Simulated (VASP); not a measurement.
LaClF: results and run times by method

The system is a slab of composition LaClF. A run at the r²SCAN level (3 atoms, 12×12×1 k mesh) took 59 min in VASP, with 1 MPI rank on an AMD EPYC (Zen 5).

Cell: 3 atoms, edges of 3.836, 3.836 and 32.000 Å, angles of 90°, 90° and 120°. Single points with forces, stress and populations, computed with VASP 6.6.1. Settings: a 12×12×1 k mesh; spin-polarised.

Method      Basis                    Gap (eV)  Largest force (eV/Å)  Net moment (μB)  Wall time  Hardware                      Notes
LDA         PAW (Cl, F, La), 520 eV  none      0.708                 0.00             24 min     1 MPI rank, Intel Xeon
PBE-D3(BJ)  PAW (Cl, F, La), 520 eV  none      0.006                 0.97             29 min     1 MPI rank, Intel Xeon
r²SCAN      PAW (Cl, F, La), 580 eV  0.31      0.285                 1.00             59 min     1 MPI rank, AMD EPYC (Zen 5)  also fields on a grid

No ratio to PBE-D3(BJ) is drawn for r²SCAN, since the runs differ in hardware and settings. The time of r²SCAN includes a first step with PBE, which took 13 min.

Each step of the r²SCAN run was launched with:
    mpirun -np 1 vasp_std > vasp.out

Each time is the wall time of a single run on a shared host, where other jobs can slow it. Gaps lie between the cell's highest filled and lowest empty level on the k mesh. Results belong to these settings; their convergence is not shown here.
